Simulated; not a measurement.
# How long does CCSD(T) take for C3H7GaS?

C3H7GaS has 12 atoms, and is taken here as neutral and with spin multiplicity 1. A run at the CCSD(T)/def2-TZVPP level (281 basis functions) finished in 5.8 min, on 4 threads of an Arm Neoverse V2. Every run below took under ten minutes.

Neighbour distances include: Ga–S 2.63 Å, Ga–C 1.99 Å, C–S 1.81 Å, C–C 1.33 to 1.49 Å. Single points, run with an electronic-structure code. Each run used 4 threads of an Arm Neoverse V2.

| Method | Basis | Energy (hartree) | Correlation energy (hartree) | HOMO–LUMO gap (eV) | Dipole (D) | Wall time | Notes |
| --- | --- | --- | --- | --- | --- | --- | --- |
| LDA | def2-TZVPP (281 functions) | −2436.08210 | – | 4.71 | – | 1.6 s |  |
| revPBE-D4 | def2-TZVPP (281 functions) | −2441.38440 | – | 4.82 | – | 2.6 s |  |
| B97M-V | def2-TZVPP (281 functions) | −2441.13808 | – | 5.29 | – | 14 s |  |
| r²SCAN-D4 | def2-TZVPP (281 functions) | −2441.49151 | – | 5.24 | 2.77 | 6.5 s | also forces |
| BHLYP-D4 | def2-TZVPP (281 functions) | −2441.50580 | – | 8.79 | – | 5.0 s |  |
| HSE06-D4 | def2-TZVPP (281 functions) | −2441.05364 | – | 6.11 | – | 4.9 s |  |
| PBE0-D4 | def2-TZVPP (281 functions) | −2441.06963 | – | 6.88 | – | 4.6 s |  |
| B2PLYP | def2-TZVPP (281 functions) | −2440.99266 | – | – | – | 9.0 s | 17 frozen orbitals |
| MP2 | def2-QZVPP (540 functions) | −2439.74146 | −1.20819 | – | – | 37 s | 17 frozen orbitals |
| RPA@PBE | def2-TZVPP (281 functions) | −2439.90995 | −1.50924 | – | – | 7.5 s | 17 frozen orbitals |
| CCSD(T) | def2-TZVPP (281 functions) | −2439.47733 | −1.00083 | – | – | 5.8 min | 17 frozen orbitals |

At the same numerical settings on the same kind of machine, B2PLYP/def2-TZVPP took about 5.6 times as long as LDA/def2-TZVPP, RPA@PBE/def2-TZVPP about 4.7 times and CCSD(T)/def2-TZVPP about 220 times. No ratio to LDA/def2-TZVPP is drawn for r²SCAN-D4/def2-TZVPP or MP2/def2-QZVPP, since the runs differ in settings.

The CCSD(T)/def2-TZVPP run was launched with `dft run in.yaml --threads 4 --pin off --events-out ev --progress --plain --max-ram 10444MiB`.

Each time is the wall time of a single run on a shared host, where other jobs can slow it. The program was a development build of December 2026, and later builds may differ in speed. Unless noted, its times include a search for a lower state from other starts. The results hold for the settings shown, and need not be converged.
